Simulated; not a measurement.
# IrZn3: results and run times by method

The system is a crystal of composition IrZn3. A run at the r²SCAN level (16 atoms, 6×6×6 k mesh) took 1.7 min, on 4 threads of an Intel Xeon Platinum 8259CL (Cascade Lake). Every run below took under five minutes.

Cell: 16 atoms, space group P4_2/mnm, edges of 6.330, 6.330 and 6.915 Å, angles of 90°, 17.32 Å³ per atom. Single points with forces, stress and bands on a path, run with an electronic-structure code. Settings: a 6×6×6 k mesh; no spin polarisation. Each run used 4 threads of an Intel Xeon Platinum 8259CL (Cascade Lake).
- PBEsol (plane waves to 420 eV with PAW): 62 s; no gap, pressure 0.0 GPa, largest force 0.002 eV/Å
- r²SCAN (plane waves to 500 eV with PAW): 1.7 min; no gap, pressure 1.5 GPa, largest force 0.053 eV/Å

No cost ratio is given, since the runs differ in settings.

The r²SCAN run was launched with `dft run input.yaml --threads 4 --pin off --max-ram 10240MiB --backend cpu --events-out ev --progress --plain --runs-dir out`.

Each time is the wall time of a single run on a host shared with other jobs, which makes it rough. The times of the program are those of a development build of December 2026. Results belong to these settings; their convergence is not shown here.
